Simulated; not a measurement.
# Timings for ZrGeN3H9O: PBE, CCSD(T) and more

ZrGeN3H9O has 15 atoms, and is taken here as neutral and with spin multiplicity 1. A run at the CCSD(T)/def2-TZVPP level finished in 14 s, on one NVIDIA H100 GPU and 2 threads of an AMD EPYC 7R13 (Zen 3). Every run below took under a minute.

Neighbour distances include: Zr–O 1.95 Å, Zr–N 2.04 Å, Ge–O 1.76 Å, Ge–H 1.54 Å. Single points, run with an electronic-structure code. Settings: def2-TZVPP; core potential.

| Method | Energy (hartree) | Dipole (D) | Wall time | Hardware | Notes |
| --- | --- | --- | --- | --- | --- |
| LDA | −2364.07030 | 0.04 | 1.9 s | 8 threads, Intel Xeon Platinum 8375C (Ice Lake) | also forces |
| PBE-D4 | −2368.69230 | 0.08 | 2.6 s | 8 threads, Intel Xeon Platinum 8375C (Ice Lake) | also forces |
| B97M-V | −2368.84593 | 0.14 | 9.2 s | 8 threads, Intel Xeon Platinum 8375C (Ice Lake) | also forces |
| r²SCAN-D4 | −2369.16113 | 0.05 | 4.2 s | 8 threads, Intel Xeon Platinum 8375C (Ice Lake) | also forces |
| B3LYP-D4 | −2369.36493 | 0.02 | 6.3 s | 8 threads, Intel Xeon Platinum 8375C (Ice Lake) | also forces |
| PBE0-D4 | −2368.72605 | 0.00 | 6.2 s | 8 threads, Intel Xeon Platinum 8375C (Ice Lake) | also forces |
| ωB97M-V | −2368.97039 | 0.09 | 13 s | 8 threads, Intel Xeon Platinum 8375C (Ice Lake) | also forces |
| PBE-QIDH | −2368.30289 | – | 9.0 s | 8 threads, Intel Xeon Platinum 8375C (Ice Lake) |  |
| MP2 | −2367.17755 | – | 4.3 s | 8 threads, Intel Xeon Platinum 8375C (Ice Lake) |  |
| CCSD(T) | −2367.26550 | – | 14 s | 1 × NVIDIA H100 + 2 threads, AMD EPYC 7R13 (Zen 3) |  |

At the same numerical settings on the same kind of machine, r²SCAN-D4 took about 1.7 times as long as PBE-D4, and ωB97M-V about 5.2 times. No ratio to PBE-D4 is drawn for PBE-QIDH, MP2 or CCSD(T), since the runs differ in hardware or settings.

The MP2 run was launched with `dft run input.yaml --threads 8 --pin off --max-ram 18432MiB --backend cpu --events-out ev --progress --plain --runs-dir out`.

Times are wall-clock times, each measured once on a shared host, where other jobs can slow it. Other jobs may have used the GPU too. The times of the program are those of a development build of December 2026. Unless noted, its times include a search for a lower state from other starts. The results hold for the settings shown, and need not be converged.
